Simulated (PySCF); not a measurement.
# How long does PBE0 take for C5H12N?

C5H12N (SMILES C[N+]1(C)CCC1) has 18 atoms, and is taken here with a charge of +1 and with spin multiplicity 1. An NMR calculation at the PBE0/pcSseg-1 level (162 basis functions) needed 25 s in PySCF, on 1 thread of an Arm Neoverse V1. Every run below took under a minute.

Neighbour distances: C–N 1.48 to 1.52 Å, C–C 1.53 Å, C–H 1.10 Å. NMR calculations, computed with PySCF 2.14.0 (with in-house routines). Settings: pcSseg-1 (162 functions); density fitting. Each run used 1 thread of an Arm Neoverse V1.

| Method | Mean C shielding (ppm) | Mean H shielding (ppm) | HOMO–LUMO gap (eV) | Wall time | Notes |
| --- | --- | --- | --- | --- | --- |
| CAM-B3LYP | 130.6 | 27.98 | 13.25 | 27 s |  |
| PBE0 | 133.0 | 27.91 | 10.82 | 25 s | also field gradients and fields on a grid |

No cost ratio is given, since the runs differ in settings.

Each time is the wall time of a single run on a shared host, where other jobs can slow it. Results belong to these settings; their convergence is not shown here.
